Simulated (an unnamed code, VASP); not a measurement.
# What PBE and HSE06 cost for Si49H20

The system is a slab of composition Si49H20. A run at the HSE06-D3(BJ) level (69 atoms, 1×1×1 k mesh) took 12 s in the unnamed code, on one NVIDIA H100 GPU and 4 threads of an AMD EPYC 7R13 (Zen 3).

Cell: 69 atoms, edges of 10.862, 10.862 and 23.428 Å, angles of 90°. Single points, run with the unnamed code. Settings: a 1×1×1 k mesh; no spin polarisation. Each one ran with one NVIDIA H100 GPU and 4 threads of an AMD EPYC 7R13 (Zen 3).

| Method | Basis | Gap (eV) | Largest force (eV/Å) | Wall time | Notes |
| --- | --- | --- | --- | --- | --- |
| PBE | PAW, 420 eV | 0.50 | 0.386 | 3.9 s | also forces |
| revPBE-D3(BJ) | PAW, 420 eV | 0.51 | 0.341 | 4.2 s | also forces |
| r²SCAN | PAW, 500 eV | 0.58 | 0.492 | 6.9 s | also forces |
| HSE06-D3(BJ) | PAW, 420 eV | 0.91 | – | 12 s |  |

No ratio to PBE is drawn for r²SCAN or HSE06-D3(BJ), since the runs differ in settings. The gap is 0.41 eV wider with HSE06-D3(BJ) than with PBE.

Cell: 69 atoms, edges of 10.862, 10.862 and 23.428 Å, angles of 90°. Its atoms' positions may differ from those above. Single points with forces and stress, computed with VASP 6.6.1. Settings: plane waves to 400 eV with PAW (H, Si); a 1×1×1 k mesh; no spin polarisation; symmetry off.

| Method | Gap (eV) | Largest force (eV/Å) | Hardware | Notes |
| --- | --- | --- | --- | --- |
| PBE | – | 0.386 | 8 MPI ranks, Intel Xeon 6975P-C (Granite Rapids) |  |
| r²SCAN+rVV10 | 0.63 | 0.477 | 1 × NVIDIA H100 + 1 MPI rank, AMD EPYC 7R13 (Zen 3) |  |
| HSE06-D3(BJ) | 1.04 | 0.579 | 8 MPI ranks, Intel Xeon 6975P-C (Granite Rapids) | PRECFOCK = Fast |

Each step of the HSE06-D3(BJ) (VASP) run was launched with `mpirun -np 8 vasp_gam > vasp.out`.

Each time is the wall time of a single run on a host shared with other jobs, which makes it rough. Other jobs may have used the GPU too. The times of the unnamed code are those of a development build of December 2026. Gaps lie between the cell's highest filled and lowest empty level on the k mesh. Results belong to these settings; their convergence is not shown here.
